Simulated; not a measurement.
# What LDA and CCSD(T) cost for C2H7GaN2

C2H7GaN2 (SMILES N=[CH][GaH][CH2]N) has 12 atoms, and is taken here as neutral and with spin multiplicity 1. A run at the CCSD(T)/def2-TZVPP level (270 basis functions) finished in 5.3 min, on 4 threads of an Arm Neoverse V2. Every run below took under ten minutes.

Neighbour distances include: Ga–C 1.99 Å, C–N 1.27 to 1.46 Å, Ga–H 1.58 Å, N–H 1.01 to 1.02 Å. Single points, computed with an electronic-structure code. Hardware for each run: 4 threads of an Arm Neoverse V2.

| Method | Basis | Energy (hartree) | Correlation energy (hartree) | HOMO–LUMO gap (eV) | Dipole (D) | Wall time | Notes |
| --- | --- | --- | --- | --- | --- | --- | --- |
| LDA | def2-TZVPP (270 functions) | −2110.12085 | – | 2.15 | – | 1.5 s |  |
| revPBE-D4 | def2-TZVPP (270 functions) | −2114.63136 | – | 2.35 | – | 2.4 s |  |
| B97M-V | def2-TZVPP (270 functions) | −2114.41151 | – | 2.73 | – | 12 s |  |
| r²SCAN-D4 | def2-TZVPP (270 functions) | −2114.67791 | – | 2.71 | 1.93 | 6.0 s | also forces |
| HSE06-D4 | def2-TZVPP (270 functions) | −2114.31539 | – | 3.64 | – | 4.0 s |  |
| PBE0-D4 | def2-TZVPP (270 functions) | −2114.32686 | – | 4.41 | – | 3.7 s |  |
| r²SCANh-D4 | def2-TZVPP (270 functions) | −2114.65659 | – | 3.51 | – | 6.0 s |  |
| B2PLYP | def2-TZVPP (270 functions) | −2114.27404 | – | – | – | 7.0 s | 13 frozen orbitals |
| MP2 | def2-QZVPP (527 functions) | −2113.30015 | −1.27869 | – | – | 35 s | 13 frozen orbitals |
| RPA@PBE | def2-TZVPP (270 functions) | −2113.47578 | −1.57445 | – | – | 7.5 s | 13 frozen orbitals |
| CCSD(T) | def2-TZVPP (270 functions) | −2113.02681 | −1.05459 | – | – | 5.3 min | 13 frozen orbitals |

With matching settings and hardware, B2PLYP/def2-TZVPP took about 4.7 times as long as LDA/def2-TZVPP, RPA@PBE/def2-TZVPP about 5.0 times and CCSD(T)/def2-TZVPP about 210 times. No ratio to LDA/def2-TZVPP is drawn for r²SCAN-D4/def2-TZVPP or MP2/def2-QZVPP, since the runs differ in settings.

The CCSD(T)/def2-TZVPP run was launched with `dft run in.yaml --threads 4 --pin off --events-out ev --progress --plain --max-ram 10444MiB`.

Each time is the wall time of a single run on a host shared with other jobs, which makes it rough. The program was a development build of December 2026, and later builds may differ in speed. Unless noted, its times include a search for a lower state from other starts. Results belong to these settings; their convergence is not shown here.
